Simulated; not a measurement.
# The cost of calculations on C6H6OSe

C6H6OSe (SMILES C=C[Se]c1ccco1) has 14 atoms, and is taken here as neutral and with spin multiplicity 1. A run at the r²SCAN-D4/def2-SVP level (160 basis functions) finished in 2.8 s, on 4 threads of an Arm Neoverse V1. Every run below took under ten seconds.

Neighbour distances: C–Se 1.89 to 1.90 Å, C–O 1.35 Å, C–C 1.32 to 1.42 Å, C–H 1.07 to 1.08 Å. Single points, run with an electronic-structure code. Hardware for each run: 4 threads of an Arm Neoverse V1.

| Method | Basis | Energy (hartree) | Wall time | Notes |
| --- | --- | --- | --- | --- |
| r²SCAN-D4 | def2-SVP (160 functions) | −2708.26383 | 2.8 s | no search from other starts |
| HF | STO-3G (59 functions) | −2675.24961 | 0.37 s |  |

No cost ratio is given, since the runs differ in settings.

The r²SCAN-D4/def2-SVP run was launched with `dft run input.yaml --threads 4 --pin off --max-ram 7830MiB --events-out events.jsonl --progress --plain --runs-dir runs`.

Times are wall-clock times, each measured once on a host shared with other jobs, which makes it rough. The program was a development build of December 2026, and later builds may differ in speed. Unless noted, its times include a search for a lower state from other starts. Results belong to these settings; their convergence is not shown here.
